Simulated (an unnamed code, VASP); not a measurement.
# The cost of calculations on BaSrYSbO6

The system is a crystal of composition BaSrYSbO6. A run at the HSE06 level (10 atoms, 4×4×4 k mesh) needed 46 s in the unnamed code, on 8 threads of an Arm Neoverse V2.

Cell: 10 atoms, space group F-43m, edges of 5.920 Å, angles of 60°, 14.67 Å³ per atom. Single points with forces, stress and bands on a path, run with the unnamed code. Settings: no spin polarisation. Each run used 8 threads of an Arm Neoverse V2.

| Method | Basis | k mesh | Gap (eV) | Pressure (GPa) | Largest force (eV/Å) | Wall time |
| --- | --- | --- | --- | --- | --- | --- |
| PBE | PAW, 420 eV | 6×6×6 | 3.95 | 3.8 | 0.397 | 4.4 s |
| r²SCAN | PAW, 500 eV | 6×6×6 | 4.69 | 0.0 | 0.000 | 3.8 s |
| HSE06 | PAW, 420 eV | 4×4×4 | 5.61 | −1.0 | 0.085 | 46 s |
| PBE0 | PAW, 420 eV | 4×4×4 | 6.35 | −1.0 | 0.089 | 48 s |

No ratio to PBE is drawn for r²SCAN, HSE06 or PBE0, since the runs differ in settings.

Starting cell: 10 atoms, space group F-43m, edges of 5.971 Å, angles of 60°, 15.05 Å³ per atom. Relaxation of cell and atoms, run with VASP 6.6.1. Settings: plane waves to 660 eV with PAW (Ba_sv, O, Sb, Sr_sv, Y_sv); a 6×6×6 k mesh; no spin polarisation; r²SCAN. Result: relaxed volume 14.71 Å³/atom, gap 4.60 eV.

The HSE06 run was launched with `dft run input.yaml --threads 8 --pin off --max-ram 11059MiB --backend cpu --events-out ev --progress --plain --runs-dir out`.

Each time is the wall time of a single run on a shared host, where other jobs can slow it. The times of the unnamed code are those of a development build of December 2026. Gaps are read on the k mesh, which can miss the band edges. The results hold for the settings shown, and need not be converged.
